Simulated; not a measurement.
# How long does PBE0 take for C6H18OZr2?

C6H18OZr2 has 27 atoms, and is taken here as neutral and with spin multiplicity 3, which need not be its ground state. A run at the PBE0-D4/def2-TZVP level (405 basis functions) finished in 8.0 min, on 4 threads of an Arm Neoverse V2.

Neighbour distances: Zr–Zr 3.90 Å, Zr–O 1.95 Å, Zr–C 2.22 to 2.23 Å, C–H 1.10 to 1.11 Å. Single points, computed with an electronic-structure code. Settings: def2-TZVP (405 functions); unrestricted; no search from other starts; core potential. Each run used 4 threads of an Arm Neoverse V2.
- PBE-D4 (started from an earlier run): 63 s; energy −408.52689 hartree
- r²SCAN-D4 (started from an earlier run): 2.2 min; energy −408.76722 hartree
- PBE0-D4: 8.0 min; energy −408.49717 hartree

No ratio to PBE-D4 is drawn for r²SCAN-D4 or PBE0-D4, because of different settings or a start from an earlier run.

The PBE0-D4 run was launched with `dft run in.yaml --threads 4 --pin off --events-out ev --progress --plain --max-ram 6963MiB`.

Times are wall-clock times, each measured once on a host shared with other jobs, which makes it rough. The times of the program are those of a development build of December 2026. The results hold for the settings shown, and need not be converged.
